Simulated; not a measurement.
# What PBE and PBE0 cost for Ti3F2

Ti3F2 has 5 atoms, and is taken here with a charge of +1 and with spin multiplicity 2. A run at the PBE0-D4/def2-TZVP level (197 basis functions) finished in 31 s, on 4 threads of an Arm Neoverse V1.

Neighbour distances: Ti–Ti 1.89 to 2.88 Å, Ti–F 1.81 Å. Single points, computed with an electronic-structure code. Settings: def2-TZVP (197 functions); unrestricted; no search from other starts. Each run used 4 threads of an Arm Neoverse V1.
- PBE-D4 (started from an earlier run): 8.0 s; energy −2747.04818 hartree
- r²SCAN-D4 (started from an earlier run): 18 s; energy −2747.68701 hartree
- PBE0-D4: 31 s; energy −2747.02426 hartree

No ratio to PBE-D4 is drawn for r²SCAN-D4 or PBE0-D4, because of different settings or a start from an earlier run. ⟨S²⟩ of the unrestricted determinant reaches 1.42, against 0.75 for a pure spin state.

The PBE0-D4 run was launched with `dft run in.yaml --threads 4 --pin off --events-out ev --progress --plain --max-ram 4787MiB`.

Times are wall-clock times, each measured once on a host shared with other jobs, which makes it rough. The times of the program are those of a development build of December 2026. Results belong to these settings; their convergence is not shown here.
